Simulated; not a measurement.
# WZn3F2: results and run times by method

The system is a crystal of composition WZn3F2. A run at the r²SCAN level (6 atoms, 12×12×12 k mesh) took 1.8 min, on 1 thread of an Intel Xeon Platinum 8259CL (Cascade Lake). Every run below took under five minutes.

Starting cell: 6 atoms, space group R-3m, edges of 5.582 Å, angles of 50.2°, 15.75 Å³ per atom. Relaxation of cell and atoms, run with an electronic-structure code. Settings: plane waves to 420 eV with PAW; a 4×4×4 k mesh; no spin polarisation. PBE took 88 s on 1 thread of an Intel Xeon Platinum 8259CL (Cascade Lake). Result: relaxed volume 18.11 Å³/atom, no gap.

Another cell: 6 atoms, space group R-3m, edges of 6.188 Å, angles of 45.3°, 18.18 Å³ per atom. Single point with forces and stress, run with an electronic-structure code. Settings: plane waves to 500 eV with PAW; a 12×12×12 k mesh; no spin polarisation. r²SCAN took 1.8 min on 1 thread of an Intel Xeon Platinum 8259CL (Cascade Lake). Result: no gap, pressure −2.9 GPa, largest force 0.343 eV/Å.

The r²SCAN run was launched with `dft run input.yaml --threads 1 --pin off --max-ram 2560MiB --backend cpu --events-out ev --progress --plain --runs-dir out`.

Each time is the wall time of a single run on a shared host, where other jobs can slow it. The times of the program are those of a development build of December 2026. The results hold for the settings shown, and need not be converged.
